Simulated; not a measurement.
# How long does r²SCAN take for In3SbAs4?

The system is a crystal of composition In3SbAs4. A relaxation of cell and atoms at the r²SCAN+rVV10 level (8 atoms, 6×6×6 k mesh) finished in 93 s, on 4 threads of an Intel Xeon at 2.5 GHz (Skylake/Cascade Lake). Every run below took under ten minutes.

Starting cell: 8 atoms, space group I-43m, edges of 6.177 Å, angles of 109.5°, 22.68 Å³ per atom. Relaxation of cell and atoms, computed with an electronic-structure code. Settings: plane waves to 500 eV with PAW; a 6×6×6 k mesh; no spin polarisation. r²SCAN+rVV10 took 93 s on 4 threads of an Intel Xeon at 2.5 GHz (Skylake/Cascade Lake). Result: relaxed volume 23.70 Å³/atom, no gap.

Starting cell: 8 atoms, space group P1, edges of 6.150, 6.166 and 6.192 Å, angles of 110.4°, 109° and 109°, 22.62 Å³ per atom. Relaxation of cell and atoms, computed with an electronic-structure code. Settings: plane waves to 420 eV with PAW; a 4×4×4 k mesh; no spin polarisation. PBEsol took 5.7 min on 4 threads of an Intel Xeon at 2.5 GHz (Skylake/Cascade Lake). Result: relaxed volume 23.01 Å³/atom, no gap.

The r²SCAN+rVV10 run was launched with `dft run input.yaml --threads 4 --pin off --max-ram 4608MiB --backend cpu --events-out ev --progress --plain --runs-dir out`.

Each time is the wall time of a single run on a shared host, where other jobs can slow it. The times of the program are those of a development build of December 2026. Results belong to these settings; their convergence is not shown here.
